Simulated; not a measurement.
# C4H7BN2O2: results and run times by method

C4H7BN2O2 (SMILES Cn1cc(B(O)O)cn1) has 16 atoms, and is taken here as neutral and with spin multiplicity 1. A run at the r²SCAN-D4/def2-SVP level (161 basis functions) took 1.9 s, on 4 threads of an Arm Neoverse V2. Every run below took under ten seconds.

Neighbour distances include: N–N 1.33 Å, C–N 1.32 to 1.43 Å, B–O 1.35 to 1.37 Å, C–C 1.39 to 1.41 Å. Single points, run with an electronic-structure code. Hardware for each run: 4 threads of an Arm Neoverse V2.
- r²SCAN-D4 (def2-SVP, 161 functions; no search from other starts): 1.9 s; energy −440.98090 hartree
- HF (STO-3G, 52 functions): 0.20 s; energy −433.32469 hartree

No cost ratio is given, since the runs differ in settings.

The r²SCAN-D4/def2-SVP run was launched with `dft run input.yaml --threads 4 --pin off --max-ram 7830MiB --events-out events.jsonl --progress --plain --runs-dir runs`.

Times are wall-clock times, each measured once on a host shared with other jobs, which makes it rough. The times of the program are those of a development build of December 2026. Unless noted, its times include a search for a lower state from other starts. The results hold for the settings shown, and need not be converged.
